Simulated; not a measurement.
How long does CCSD(T) take for C8H10?

C8H10 (SMILES C=CC1=CCC(C)=C1) has 18 atoms, and is taken here as neutral and with spin multiplicity 1. A run at the CCSD(T)/def2-SVP level (162 basis functions) finished in 2.4 min, on 2 threads of an Arm Neoverse V1. Every run below took under five minutes.

Neighbour distances: C–C 1.34 to 1.51 Å, C–H 1.09 to 1.11 Å. Single points, run with an electronic-structure code. Each run used 2 threads of an Arm Neoverse V1.

Method   Basis                       Energy (hartree)  Correlation energy (hartree)  Wall time  Notes
MP2      def2-TZVPP (388 functions)  −310.12514        −1.29609                      31 s       8 frozen orbitals
CCSD(T)  def2-SVP (162 functions)    −309.68154        −1.18703                      2.4 min    8 frozen orbitals

No cost ratio is given, since the runs differ in settings.

Another geometry was used too. Neighbour distances: C–C 1.33 to 1.50 Å, C–H 1.07 to 1.09 Å. Single point, computed with an electronic-structure code. Settings: def2-SVP (162 functions); no search from other starts. r²SCAN-D4 took 5.4 s on 2 threads of an Arm Neoverse V1. Result: energy −310.40564 hartree, HOMO–LUMO gap 3.59 eV.

The CCSD(T)/def2-SVP run was launched with:
    dft run input.yaml --threads 2 --pin off --max-ram 5220MiB --events-out events.jsonl --progress --plain --runs-dir runs

Each time is the wall time of a single run on a shared host, where other jobs can slow it. The times of the program are those of a development build of December 2026. Unless noted, its times include a search for a lower state from other starts. Results belong to these settings; their convergence is not shown here.
